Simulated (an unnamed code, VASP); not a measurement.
# Be2TeSe4: PBEsol and r²SCAN

The system is a crystal of composition Be2TeSe4. A relaxation of cell and atoms at the r²SCAN+rVV10 level (7 atoms, 6×6×6 k mesh) took 2.1 h in VASP, with 1 MPI rank on an AMD EPYC (Zen 5).

Starting cell: 7 atoms, space group I-4, edges of 6.509 Å, angles of 130°, 130° and 73.5°, 22.59 Å³ per atom. Relaxation of cell and atoms, run with VASP 6.6.1. Settings: plane waves to 660 eV with PAW (Be, Se, Te); a 6×6×6 k mesh; no spin polarisation. r²SCAN+rVV10 took 2.1 h with 1 MPI rank on an AMD EPYC (Zen 5). Result: relaxed volume 23.13 Å³/atom, no gap.

The time of r²SCAN+rVV10 includes a first relaxation with PBE, which took 18 min.

Starting cell: 7 atoms, space group P1, edges of 6.454, 6.604 and 6.561 Å, angles of 129.7°, 129.6° and 73.9°, 23.09 Å³ per atom. Relaxation of cell and atoms, computed with the unnamed code. Settings: plane waves to 420 eV with PAW; a 4×4×4 k mesh; no spin polarisation; PBEsol. Result: relaxed volume 22.22 Å³/atom, no gap.

Each step of the r²SCAN+rVV10 run was launched with `mpirun -np 1 vasp_std > vasp.out`.

Times are wall-clock times, each measured once on a host shared with other jobs, which makes it rough. The unnamed code was a development build of December 2026. Results belong to these settings; their convergence is not shown here.
